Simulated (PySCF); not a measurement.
# C5H4F3S: results and run times by method

C5H4F3S (SMILES C=CC([S-])=CC(F)(F)F) has 13 atoms, and is taken here with a charge of −1 and with spin multiplicity 1. An NMR calculation at the HSE06/pcSseg-1 level (180 basis functions) took 51 s in PySCF, on 1 thread of an Intel Xeon Platinum 8488C (Sapphire Rapids). Every run below took under a minute.

Neighbour distances: C–S 1.69 Å, C–F 1.36 to 1.37 Å, C–C 1.33 to 1.46 Å, C–H 1.08 to 1.09 Å. NMR calculations, computed with PySCF 2.14.0 (with in-house routines). Settings: density fitting. Hardware for each run: 1 thread of an Intel Xeon Platinum 8488C (Sapphire Rapids).

| Method | Basis | Mean C shielding (ppm) | Mean H shielding (ppm) | HOMO–LUMO gap (eV) | Wall time | Notes |
| --- | --- | --- | --- | --- | --- | --- |
| HSE06 | pcSseg-1 (180 functions) | 46.3 | 26.09 | 3.22 | 51 s | also field gradients and a triplet excitation |
| LC-ωPBE | cc-pVDZ (150 functions) | 64.3 | 26.24 | 8.51 | 37 s | also field gradients |
| PBE0 | pcSseg-1 (180 functions) | 47.2 | 26.07 | 3.98 | 25 s |  |

No ratio to HSE06/pcSseg-1 is drawn for LC-ωPBE/cc-pVDZ or PBE0/pcSseg-1, since the runs differ in settings.

Each time is the wall time of a single run on a shared host, where other jobs can slow it. Results belong to these settings; their convergence is not shown here.
